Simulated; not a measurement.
# What LDA and CCSD(T) cost for AlSiPH3F

AlSiPH3F (SMILES [F][Al]1[SiH2][PH]1) has 7 atoms, and is taken here as neutral and with spin multiplicity 1. A run at the CCSD(T)/def2-TZVPP level (199 basis functions) needed 55 s, on 2 threads of an Arm Neoverse V1. Every run below took under a minute.

Neighbour distances include: Si–P 2.36 Å, Al–P 2.29 Å, Al–Si 2.32 Å, Al–F 1.64 Å. Single points, computed with an electronic-structure code. Hardware for each run: 2 threads of an Arm Neoverse V1.

| Method | Basis | Energy (hartree) | Correlation energy (hartree) | HOMO–LUMO gap (eV) | Dipole (D) | Wall time | Notes |
| --- | --- | --- | --- | --- | --- | --- | --- |
| LDA | def2-TZVPP (199 functions) | −970.93365 | – | 2.73 | – | 1.5 s |  |
| BLYP-D4 | def2-TZVPP (199 functions) | −975.05143 | – | 2.78 | – | 2.7 s |  |
| B97M-V | def2-TZVPP (199 functions) | −974.79934 | – | 3.14 | – | 12 s |  |
| r²SCAN-D4 | def2-TZVPP (199 functions) | −974.93272 | – | 3.23 | 0.77 | 6.5 s | also forces |
| BHLYP-D4 | def2-TZVPP (199 functions) | −975.01685 | – | 6.15 | – | 3.9 s |  |
| HSE06-D4 | def2-TZVPP (199 functions) | −974.57168 | – | 3.77 | – | 4.2 s |  |
| PBE0-D4 | def2-TZVPP (199 functions) | −974.59561 | – | 4.53 | – | 3.6 s |  |
| B2PLYP | def2-TZVPP (199 functions) | −974.63296 | – | – | – | 7.0 s | 16 frozen orbitals |
| MP2 | def2-QZVPP (357 functions) | −973.57242 | −0.64681 | – | – | 19 s | 16 frozen orbitals |
| RPA@PBE | def2-TZVPP (199 functions) | −973.84412 | −1.00629 | – | – | 5.5 s | 16 frozen orbitals |
| CCSD(T) | def2-TZVPP (199 functions) | −973.55505 | −0.65937 | – | – | 55 s | 16 frozen orbitals |

With matching settings and hardware, B2PLYP/def2-TZVPP took about 4.7 times as long as LDA/def2-TZVPP, RPA@PBE/def2-TZVPP about 3.7 times and CCSD(T)/def2-TZVPP about 36 times. No ratio to LDA/def2-TZVPP is drawn for r²SCAN-D4/def2-TZVPP or MP2/def2-QZVPP, since the runs differ in settings.

The CCSD(T)/def2-TZVPP run was launched with `dft run in.yaml --threads 2 --pin off --events-out ev --progress --plain --max-ram 4352MiB`.

Times are wall-clock times, each measured once on a host shared with other jobs, which makes it rough. The times of the program are those of a development build of December 2026. Unless noted, its times include a search for a lower state from other starts. Results belong to these settings; their convergence is not shown here.
